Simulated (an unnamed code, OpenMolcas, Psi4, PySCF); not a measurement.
# The cost of calculations on BCl2F

BCl2F has 4 atoms, and is taken here with a charge of +1 and with spin multiplicity 2.

Neighbour distances: B–Cl 1.74 Å, B–F 1.31 Å. Single points, computed with the unnamed code. Settings: STO-3G (28 functions); unrestricted. Hardware for each run: 1 thread of an Arm Neoverse V1.

| Method | Energy (hartree) | Correlation energy (hartree) | Wall time | Notes |
| --- | --- | --- | --- | --- |
| PBE | −1032.54859 | – | 14 s |  |
| SVWN5 | −1029.11953 | – | 9.3 s |  |
| r²SCAN | −1033.02502 | – | 70 s |  |
| HF | −1031.31413 | – | 1.1 s |  |
| B3LYP | −1033.04716 | – | 3.9 s |  |
| HSE06 | −1032.66710 | – | 14 s |  |
| ωB97M-V | −1033.16106 | – | 58 s |  |
| B2PLYP | −1032.59031 | – | 5.1 s | 12 frozen orbitals |
| MP2 | −1031.40111 | −0.08698 | 2.0 s | 12 frozen orbitals |
| RPA@PBE | −1031.52139 | −0.26569 | 17 s | 12 frozen orbitals |
| CCSD(T) | −1031.42956 | −0.11543 | 2.5 s | 12 frozen orbitals |

No ratio to PBE is drawn for the higher levels, because of different settings or searches for a lower state. MP2 gives 75 % of the correlation energy of CCSD(T). The T1 diagnostic reaches 0.077, so coupled cluster is less dependable here than usual.

The geometry is the same as above. Single points, computed with Psi4 1.11. Settings: 6-311+G** (104 functions); unrestricted.

| Method | Energy (hartree) | Correlation energy (hartree) | Notes |
| --- | --- | --- | --- |
| BLYP | −1044.85660 | – |  |
| r²SCAN | −1044.74411 | – |  |
| HF | −1042.88289 | – |  |
| ωB97M-V | −1044.77339 | – |  |
| B2PLYP | −1044.47448 | – | 12 frozen orbitals; density fitting for correlation |
| MP2 | −1043.44538 | −0.56249 | 12 frozen orbitals |
| MP3 | −1043.46480 | −0.58190 | 12 frozen orbitals |
| CCSD | −1043.47253 | −0.58964 | 12 frozen orbitals |

No ratio to BLYP is drawn for the higher levels, because of different hardware or settings or possibly different loads on the hosts. MP2 gives 95 % of the correlation energy of CCSD.

The geometry is the same as above. Single points, run with PySCF 2.14.0. Settings: 6-311+G** (104 functions); unrestricted. Each one ran with 1 thread of an Arm Neoverse V2.

| Method | Energy (hartree) | Correlation energy (hartree) | Notes |
| --- | --- | --- | --- |
| PBE | −1044.36356 | – |  |
| r²SCAN | −1044.74422 | – |  |
| B3LYP | −1044.88967 | – |  |
| B2PLYP | −1044.47448 | – | 12 frozen orbitals |
| CCSD(T) | −1043.49331 | −0.61042 | 12 frozen orbitals |

The geometry is the same as above. Single points, run with OpenMolcas 26.06. Settings: 6-311+G** (104 functions); unrestricted. Hardware for each run: 1 thread of an Intel Xeon Platinum 8259CL (Cascade Lake).

| Method | Energy (hartree) |
| --- | --- |
| PBE | −1044.36356 |
| r²SCAN | −1044.74428 |
| HF | −1042.87041 |
| PBE0 | −1044.42331 |

The CCSD(T)/6-311+G** run was launched with `OMP_NUM_THREADS=1 python job.py`.

Each time is the wall time of a single run on a host shared with other jobs, which makes it rough. The unnamed code was a development build of December 2026, and later builds may differ in speed. Unless noted, its times include a search for a lower state from other starts. Results belong to these settings; their convergence is not shown here.
